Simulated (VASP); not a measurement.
# BaZn2Si2: results and run times by method

The system is a crystal of composition BaZn2Si2. A run at the r²SCAN level (5 atoms, 11×11×11 k mesh) finished in 22 min in VASP, with 1 MPI rank on an Intel Xeon Platinum 8488C (Sapphire Rapids).

Cell: 5 atoms, space group I4/mmm, edges of 5.986 Å, angles of 135.8°, 135.8° and 64.3°, 20.57 Å³ per atom. Single points with forces and stress, run with VASP 6.6.1. Settings: no spin polarisation.
- LDA (plane waves to 500 eV with PAW (Ba_sv, Si, Zn); 7×7×7 mesh): 2.3 min with 1 MPI rank on an AMD EPYC 7R13 (Zen 3); no gap, pressure −3.9 GPa, largest force 0.144 eV/Å
- PBE (plane waves to 520 eV with PAW (Ba_sv, Si, Zn); 6×6×6 mesh): 85 s with 1 MPI rank on an Intel Xeon 6975P-C (Granite Rapids); no gap, pressure 1.0 GPa, largest force 0.043 eV/Å
- r²SCAN (plane waves to 440 eV with PAW (Ba_sv, Si, Zn); 11×11×11 mesh; also field gradients): 22 min with 1 MPI rank on an Intel Xeon Platinum 8488C (Sapphire Rapids); no gap, pressure 0.0 GPa, largest force 0.017 eV/Å

No ratio to PBE is drawn for r²SCAN, since the runs differ in hardware and settings. The time of r²SCAN includes a first step with PBE, which took 3.5 min.

Each step of the r²SCAN run was launched with `mpirun -np 1 vasp_std > vasp.out`.

Times are wall-clock times, each measured once on a shared host, where other jobs can slow it. The results hold for the settings shown, and need not be converged.
